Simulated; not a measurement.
# The cost of calculations on C10H28In2N2

C10H28In2N2 has 42 atoms, and is taken here with a charge of +1 and with spin multiplicity 2. A run at the PBE0-D4/def2-TZVP level (640 basis functions) finished in 9.5 s, on one NVIDIA H100 GPU and 2 threads of an AMD EPYC 7R13 (Zen 3).

Neighbour distances include: In–In 3.35 Å, In–N 2.27 to 2.28 Å, In–C 2.20 to 2.21 Å, C–N 1.47 Å. Single points, run with an electronic-structure code. Settings: def2-TZVP (640 functions); unrestricted; no search from other starts; density fitting; core potential. Each one ran with one NVIDIA H100 GPU and 2 threads of an AMD EPYC 7R13 (Zen 3).

| Method | Energy (hartree) | Wall time | Notes |
| --- | --- | --- | --- |
| PBE-D4 | −886.97946 | 6.5 s | started from an earlier run |
| revPBE-D4 | −887.68888 | 6.5 s | started from an earlier run |
| PBE0-D4 | −887.03786 | 9.5 s |  |

No ratio to PBE-D4 is drawn for PBE0-D4, since the runs differ in settings.

The PBE0-D4 run was launched with `dft run in.yaml --threads 2 --pin off --events-out ev --progress --plain --max-ram 22528MiB --backend cuda --devices 0, --max-vram 18GiB`.

Times are wall-clock times, each measured once on a host shared with other jobs, which makes it rough. Other jobs may have used the GPU too. The times of the program are those of a development build of December 2026. The results hold for the settings shown, and need not be converged.
